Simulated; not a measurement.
AlSiH3F: results and run times by method

AlSiH3F has 6 atoms, and is taken here as neutral and with spin multiplicity 2. A run at the CCSD(T)/def2-TZVPP level (157 basis functions) needed 58 s, on 2 threads of an Intel Xeon Platinum 8259CL (Cascade Lake). Every run below took under a minute.

Neighbour distances: Al–Si 2.46 Å, Si–F 1.61 Å, Si–H 1.73 Å, Al–H 1.58 to 1.77 Å. Single points, run with an electronic-structure code. Settings: def2-TZVPP (157 functions); unrestricted. Hardware for each run: 2 threads of an Intel Xeon Platinum 8259CL (Cascade Lake).

Method     Energy (hartree)  Correlation energy (hartree)  Wall time  Notes
PBE-D4     −633.22958        –                             2.6 s
r²SCAN-D4  −633.51533        –                             5.5 s
B3LYP-D4   −633.66474        –                             6.0 s
PBE0-D4    −633.27761        –                             4.4 s
ωB97M-V    −633.53638        –                             14 s
CCSD(T)    −632.56993        −0.48456                      58 s       11 frozen orbitals

No ratio to PBE-D4 is drawn for the higher levels, because of different settings or searches for a lower state.

The CCSD(T) run was launched with:
    dft run in.yaml --threads 2 --pin off --events-out ev --progress --plain --max-ram 4352MiB

Each time is the wall time of a single run on a shared host, where other jobs can slow it. The program was a development build of December 2026, and later builds may differ in speed. Unless noted, its times include a search for a lower state from other starts. Results belong to these settings; their convergence is not shown here.
